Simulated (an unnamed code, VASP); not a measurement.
# The cost of calculations on B4Sb3P

The system is a crystal of composition B4Sb3P. A run at the HSE06 level (8 atoms, 4×4×2 k mesh) finished in 83 s in the unnamed code, on 4 threads of an Intel Xeon Platinum 8488C (Sapphire Rapids).

Cell: 8 atoms, space group Cm, edges of 6.202, 6.202 and 6.226 Å, angles of 99.5°, 99.5° and 33.6°, 16.32 Å³ per atom. Single points with forces, stress and bands on a path, run with the unnamed code. Settings: no spin polarisation. Each one ran with 4 threads of an Intel Xeon Platinum 8488C (Sapphire Rapids).
- PBE (plane waves to 420 eV with PAW; 8×8×4 mesh): 9.2 s; gap 0.57 eV, pressure 1.4 GPa, largest force 0.078 eV/Å
- r²SCAN (plane waves to 500 eV with PAW; 8×8×4 mesh): 17 s; gap 0.69 eV, pressure 0.0 GPa, largest force 0.007 eV/Å
- HSE06 (plane waves to 420 eV with PAW; 4×4×2 mesh): 83 s; gap 1.16 eV, pressure −1.5 GPa, largest force 0.042 eV/Å
- PBE0 (plane waves to 420 eV with PAW; 4×4×2 mesh): 82 s; gap 1.84 eV, pressure −1.6 GPa, largest force 0.052 eV/Å

No ratio to PBE is drawn for r²SCAN, HSE06 or PBE0, since the runs differ in settings.

Starting cell: 8 atoms, space group Cm, edges of 6.227, 6.227 and 6.252 Å, angles of 99.5°, 99.5° and 33.6°, 16.52 Å³ per atom. Relaxation of cell and atoms, computed with VASP 6.6.1. Settings: plane waves to 550 eV with PAW (B, P, Sb); a 6×6×4 k mesh; no spin polarisation; r²SCAN. Result: relaxed volume 16.37 Å³/atom, gap 0.71 eV.

The HSE06 run was launched with `dft run input.yaml --threads 4 --pin off --max-ram 6451MiB --backend cpu --events-out ev --progress --plain --runs-dir out`.

Times are wall-clock times, each measured once on a host shared with other jobs, which makes it rough. The unnamed code was a development build of December 2026, and later builds may differ in speed. Gaps are read on the k mesh, which can miss the band edges. The results hold for the settings shown, and need not be converged.
